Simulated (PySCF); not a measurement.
# C9H6: results and run times by method

C9H6 (SMILES C#CC=C(C#C)CC#C) has 15 atoms, and is taken here as neutral and with spin multiplicity 1. An NMR calculation at the PBE0/pcSseg-1 level (183 basis functions) took 19 s in PySCF, on 1 thread of an Arm Neoverse V2. Every run below took under a minute.

Neighbour distances: C–C 1.20 to 1.51 Å, C–H 1.05 to 1.10 Å. NMR calculations with field gradients, run with PySCF 2.14.0 (with in-house routines). Settings: density fitting. Each one ran with 1 thread of an Arm Neoverse V2.
- revPBE (6-31G-J, 132 functions; also a triplet excitation): 26 s; mean C shielding 103.0 ppm, mean H shielding 29.56 ppm, HOMO–LUMO gap 3.48 eV
- PBE0 (pcSseg-1, 183 functions): 19 s; mean C shielding 95.3 ppm, mean H shielding 28.17 ppm, HOMO–LUMO gap 5.14 eV

No ratio is drawn from the two times, since the runs differ in settings.

Each time is the wall time of a single run on a host shared with other jobs, which makes it rough. The results hold for the settings shown, and need not be converged.
